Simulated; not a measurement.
# The cost of calculations on C2H4ILi

C2H4ILi has 8 atoms, and is taken here as neutral and with spin multiplicity 1. A run at the r²SCAN-D4/def2-SVP level (83 basis functions) finished in 1.3 s, on 2 threads of an Arm Neoverse V2. Every run below took under ten seconds.

Neighbour distances include: Li–I 2.80 Å, C–C 1.20 Å, Li–C 2.46 Å, I–H 1.57 Å. Single points, computed with an electronic-structure code. Each run used 2 threads of an Arm Neoverse V2.
- r²SCAN-D4 (def2-SVP, 83 functions; no search from other starts; core potential): 1.3 s; energy −383.69140 hartree
- HF (STO-3G, 46 functions): 0.24 s; energy −6935.03301 hartree

No cost ratio is given, since the runs differ in settings.

The r²SCAN-D4/def2-SVP run was launched with `dft run input.yaml --threads 2 --pin off --max-ram 4350MiB --events-out events.jsonl --progress --plain --runs-dir runs`.

Times are wall-clock times, each measured once on a shared host, where other jobs can slow it. The times of the program are those of a development build of December 2026. Unless noted, its times include a search for a lower state from other starts. The results hold for the settings shown, and need not be converged.
